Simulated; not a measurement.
# Timings for C2H7LiN2: HF and r²SCAN

C2H7LiN2 has 12 atoms, and is taken here as neutral and with spin multiplicity 1. A run at the r²SCAN-D4/def2-SVP level (100 basis functions) took 6.0 s, on 2 threads of an AMD EPYC (Zen 3). Every run below took under ten seconds.

Neighbour distances include: C–N 1.41 to 1.51 Å, Li–N 1.78 to 2.19 Å, Li–C 2.30 Å, N–H 1.02 Å. Single points, computed with an electronic-structure code. Each run used 2 threads of an AMD EPYC (Zen 3).

| Method | Basis | Energy (hartree) | Wall time | Notes |
| --- | --- | --- | --- | --- |
| r²SCAN-D4 | def2-SVP (100 functions) | −197.17496 | 6.0 s | no search from other starts |
| HF | STO-3G (32 functions) | −193.69757 | 0.97 s |  |

No ratio is drawn from the two times, since the runs differ in settings.

The r²SCAN-D4/def2-SVP run was launched with `dft run input.yaml --threads 2 --pin off --max-ram 4350MiB --events-out events.jsonl --progress --plain --runs-dir runs`.

Times are wall-clock times, each measured once on a host shared with other jobs, which makes it rough. The program was a development build of December 2026, and later builds may differ in speed. Unless noted, its times include a search for a lower state from other starts. The results hold for the settings shown, and need not be converged.
